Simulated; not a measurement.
# What BLYP and CCSD(T) cost for BSi2NH5OF

BSi2NH5OF (SMILES O[SiH](F)N1B[SiH2]1) has 11 atoms, and is taken here as neutral and with spin multiplicity 1. A run at the CCSD(T)/def2-TZVPP level (278 basis functions) finished in 5.1 min, on 4 threads of an Arm Neoverse V1. Every run below took under ten minutes.

Neighbour distances include: Si–F 1.59 Å, Si–O 1.62 Å, Si–N 1.72 to 1.79 Å, B–Si 1.92 Å. Single points, computed with an electronic-structure code. Each one ran with 4 threads of an Arm Neoverse V1.

| Method | Basis | Energy (hartree) | Correlation energy (hartree) | HOMO–LUMO gap (eV) | Dipole (D) | Wall time | Notes |
| --- | --- | --- | --- | --- | --- | --- | --- |
| BLYP-D4 | def2-TZVPP (278 functions) | −836.90940 | – | 4.16 | – | 3.0 s |  |
| revPBE-D4 | def2-TZVPP (278 functions) | −836.75711 | – | 4.15 | – | 2.8 s |  |
| B97M-V | def2-TZVPP (278 functions) | −836.74252 | – | 4.64 | – | 14 s |  |
| r²SCAN-D4 | def2-TZVPP (278 functions) | −836.77250 | – | 4.60 | 1.41 | 7.0 s | also forces |
| HSE06-D4 | def2-TZVPP (278 functions) | −836.40608 | – | 5.41 | – | 5.0 s |  |
| PBE0-D4 | def2-TZVPP (278 functions) | −836.43162 | – | 6.19 | – | 4.6 s |  |
| r²SCANh-D4 | def2-TZVPP (278 functions) | −836.75601 | – | 5.35 | – | 8.0 s |  |
| B2PLYP | def2-TZVPP (278 functions) | −836.54048 | – | – | – | 8.5 s | 14 frozen orbitals |
| MP2 | def2-QZVPP (518 functions) | −835.64212 | −1.10254 | – | – | 33 s | 14 frozen orbitals |
| RPA@PBE | def2-TZVPP (278 functions) | −836.07830 | −1.64666 | – | – | 8.0 s | 14 frozen orbitals |
| CCSD(T) | def2-TZVPP (278 functions) | −835.60424 | −1.09579 | – | – | 5.1 min | 14 frozen orbitals |

On like hardware and at like settings, B2PLYP/def2-TZVPP took about 2.8 times as long as BLYP-D4/def2-TZVPP, RPA@PBE/def2-TZVPP about 2.7 times and CCSD(T)/def2-TZVPP about 100 times. No ratio to BLYP-D4/def2-TZVPP is drawn for r²SCAN-D4/def2-TZVPP or MP2/def2-QZVPP, since the runs differ in settings.

The CCSD(T)/def2-TZVPP run was launched with `dft run in.yaml --threads 4 --pin off --events-out ev --progress --plain --max-ram 10444MiB`.

Times are wall-clock times, each measured once on a shared host, where other jobs can slow it. The program was a development build of December 2026, and later builds may differ in speed. Unless noted, its times include a search for a lower state from other starts. The results hold for the settings shown, and need not be converged.
